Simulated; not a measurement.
# Zn64GeS63 at 3 levels of theory: results, times and hardware

The system is a supercell of composition Zn64GeS63 with a charge of −1 per cell. A run at the HSE06 level (128 atoms, 1×1×1 shifted k mesh) needed 5.0 min, on one NVIDIA H100 GPU and 4 threads of an AMD EPYC 7R13 (Zen 3), building on an earlier run. Every run below took under ten minutes.

Cell: 128 atoms, edges of 15.397 Å, angles of 60°, 20.16 Å³ per atom. Single points with forces, computed with an electronic-structure code. Settings: a 1×1×1 shifted k mesh; spin-polarised; total moment held. Hardware for each run: one NVIDIA H100 GPU and 4 threads of an AMD EPYC 7R13 (Zen 3).

| Method | Basis | Gap (eV) | Largest force (eV/Å) | Net moment (μB) | Wall time | Notes |
| --- | --- | --- | --- | --- | --- | --- |
| PBE | PAW (an earlier set), 420 eV | 0.42 | 0.026 | 1.00 | 5.9 s | started from an earlier run |
| r²SCAN | PAW (an earlier set), 500 eV | 0.69 | 0.098 | 1.00 | 14 s |  |
| HSE06 | PAW (an earlier set), 420 eV | – | 0.087 | – | 5.0 min | started from an earlier run; also populations, field gradients and analysis of states |

No ratio to PBE is drawn for r²SCAN or HSE06, since the runs differ in settings. At one k point in this cell, the results of HSE06 may be off.

Times are wall-clock times, each measured once on a host shared with other jobs, which makes it rough. Other jobs may have used the GPU too. The times of the program are those of a development build of December 2026. With spin, its times can include a search for a lower state. Gaps lie between the cell's highest filled and lowest empty level on the k mesh. Results belong to these settings; their convergence is not shown here.
